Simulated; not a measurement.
# The cost of calculations on GaAlH3OCl

GaAlH3OCl has 7 atoms, and is taken here with a charge of +1 and with spin multiplicity 2. A run at the r²SCAN-D4/def2-SVP level (97 basis functions) finished in 2.8 s, on 2 threads of an Arm Neoverse V2.

Neighbour distances: Ga–Cl 2.16 Å, Al–O 1.72 Å, Al–H 1.53 to 1.54 Å, O–H 0.97 Å. No bond of normal length joins AlH3O and GaCl, which come within 2.40 Å. Single points, computed with an electronic-structure code. Settings: unrestricted. Each one ran with 2 threads of an Arm Neoverse V2.

| Method | Basis | Energy (hartree) | Wall time | Notes |
| --- | --- | --- | --- | --- |
| r²SCAN-D4 | def2-SVP (97 functions) | −2703.67547 | 2.8 s | no search from other starts |
| HF | STO-3G (44 functions) | −2670.04052 | 3.6 s |  |

No ratio is drawn from the two times, since the runs differ in settings. ⟨S²⟩ of the unrestricted determinant reaches 1.01, against 0.75 for a pure spin state.

The r²SCAN-D4/def2-SVP run was launched with `dft run input.yaml --threads 2 --pin off --max-ram 4350MiB --events-out events.jsonl --progress --plain --runs-dir runs`.

Times are wall-clock times, each measured once on a shared host, where other jobs can slow it. The times of the program are those of a development build of December 2026. Unless noted, its times include a search for a lower state from other starts. The results hold for the settings shown, and need not be converged.
